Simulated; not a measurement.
# How long does CCSD(T) take for CH4Na?

CH4Na has 6 atoms, and is taken here with a charge of +1 and with spin multiplicity 1. A run at the CCSD(T)/def2-TZVPPD level (140 basis functions) took 3.9 s, on 2 threads of an AMD EPYC 9R45 (Zen 5).

Neighbour distances: Na–C 2.57 Å, C–H 1.09 Å. Single points, run with an electronic-structure code. Each one ran with 2 threads of an AMD EPYC 9R45 (Zen 5).

| Method | Basis | Energy (hartree) | Correlation energy (hartree) | HOMO–LUMO gap (eV) | Wall time | Notes |
| --- | --- | --- | --- | --- | --- | --- |
| PBE-D4 | def2-TZVPPD (140 functions) | −202.44290 | – | – | 0.65 s |  |
| revPBE-D4 | def2-TZVPPD (140 functions) | −202.57751 | – | – | 0.65 s |  |
| B97M-V | def2-TZVPPD (140 functions) | −202.58743 | – | – | 2.5 s |  |
| r²SCAN-D4 | def2-TZVPPD (140 functions) | −202.56942 | – | – | 1.0 s |  |
| HF | STO-3G (18 functions) | −199.51779 | – | – | 0.10 s |  |
| B3LYP-D4 | def2-TZVPPD (140 functions) | −202.64584 | – | – | 0.90 s |  |
| HSE06-D4 | def2-TZVPPD (140 functions) | −202.46230 | – | – | 0.90 s |  |
| PBE0-D4 | def2-TZVPPD (140 functions) | −202.47037 | – | 10.09 | 0.70 s |  |
| B2PLYP | def2-TZVPPD (140 functions) | −202.51444 | – | – | 1.4 s | 2 frozen orbitals |
| MP2 | def2-QZVPPD (253 functions) | −202.29977 | −0.39712 | – | 2.1 s | 2 frozen orbitals |
| CCSD(T) | def2-TZVPPD (140 functions) | −202.28797 | −0.39418 | – | 3.9 s | 2 frozen orbitals |

At the same numerical settings on the same kind of machine, B2PLYP/def2-TZVPPD took about 0.56 times as long as B97M-V/def2-TZVPPD, and CCSD(T)/def2-TZVPPD about 1.5 times. A ratio under one can come from fewer iterations or a quieter host. No ratio to B97M-V/def2-TZVPPD is drawn for the other higher levels, because of different settings or a very short run.

The CCSD(T)/def2-TZVPPD run was launched with `dft run in.yaml --threads 2 --pin off --events-out ev --progress --plain --max-ram 5222MiB`.

Times are wall-clock times, each measured once on a host shared with other jobs, which makes it rough. The program was a development build of December 2026, and later builds may differ in speed. Unless noted, its times include a search for a lower state from other starts. The results hold for the settings shown, and need not be converged.
